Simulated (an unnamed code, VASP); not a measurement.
# The cost of calculations on Ce

The system is a crystal of composition Ce. A run at the HSE06 level (2 atoms, 5×5×3 k mesh) finished in 12 s in the unnamed code, on 4 threads of an Arm Neoverse V2.

Cell: 2 atoms, space group Cmcm, edges of 3.378, 3.378 and 5.246 Å, angles of 90°, 90° and 125.5°, 24.38 Å³ per atom. Single points with forces, stress and fields on a grid, computed with the unnamed code. Settings: plane waves to 420 eV with PAW; no spin polarisation.
- PBE+U (10×10×6 mesh; U = 4.9 eV on Ce): 15 s on 2 threads of an Arm Neoverse V2; no gap, pressure 9.1 GPa, largest force 0.109 eV/Å
- PBEsol (11×11×6 mesh): 6.6 s on 2 threads of an Arm Neoverse V2; no gap, pressure −1.4 GPa, largest force 0.196 eV/Å
- HSE06 (5×5×3 mesh): 12 s on 4 threads of an Arm Neoverse V2; no gap, pressure 3.3 GPa, largest force 0.093 eV/Å

No ratio to PBE+U is drawn for HSE06, since the runs differ in hardware and settings.

Another cell: 2 atoms, space group Cmcm, edges of 3.465, 3.465 and 5.221 Å, angles of 90°, 90° and 125.9°, 25.38 Å³ per atom. Single points with forces and stress, computed with VASP 6.6.1. Settings: plane waves to 520 eV with PAW (Ce); no spin polarisation. Hardware for each run: 1 MPI rank on an AMD EPYC 7R43 (Zen 3).
- LDA (14×14×8 mesh; also fields on a grid): no gap, pressure −5.5 GPa, largest force 0.006 eV/Å
- r²SCAN (12×12×7 mesh; also populations): no gap, pressure −0.4 GPa, largest force 0.016 eV/Å

The HSE06 run was launched with `dft run input.yaml --threads 4 --pin off --max-ram 10240MiB --backend cpu --events-out ev --progress --plain --runs-dir out`.

Each time is the wall time of a single run on a shared host, where other jobs can slow it. The times of the unnamed code are those of a development build of December 2026. The 5×5×3 mesh is coarse, and a denser one would cost more. The results hold for the settings shown, and need not be converged.
